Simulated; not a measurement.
# The cost of calculations on Mg3O3

Mg3O3 has 6 atoms, and is taken here with a charge of −1 and with spin multiplicity 2. A run at the PBE0-D4/def2-TZVPD level (225 basis functions) needed 7.5 s, on 4 threads of an Arm Neoverse V2, building on an earlier run.

Neighbour distances: Mg–Mg 2.95 Å, Mg–O 1.84 Å. Single points, computed with an electronic-structure code. Settings: def2-TZVPD (225 functions); unrestricted; no search from other starts; started from an earlier run. Hardware for each run: 4 threads of an Arm Neoverse V2.

| Method | Energy (hartree) | Wall time |
| --- | --- | --- |
| PBE-D4 | −825.64140 | 3.9 s |
| r²SCAN-D4 | −826.05270 | 9.5 s |
| PBE0-D4 | −825.66492 | 7.5 s |

No ratio to PBE-D4 is drawn for r²SCAN-D4 or PBE0-D4, because of a start from an earlier run. The highest filled level lies above zero in at least one run, where the extra charge is then held only by the finite basis.

The PBE0-D4 run was launched with `dft run in.yaml --threads 4 --pin off --events-out ev --progress --plain --max-ram 3916MiB`.

Each time is the wall time of a single run on a shared host, where other jobs can slow it. The times of the program are those of a development build of December 2026. The results hold for the settings shown, and need not be converged.
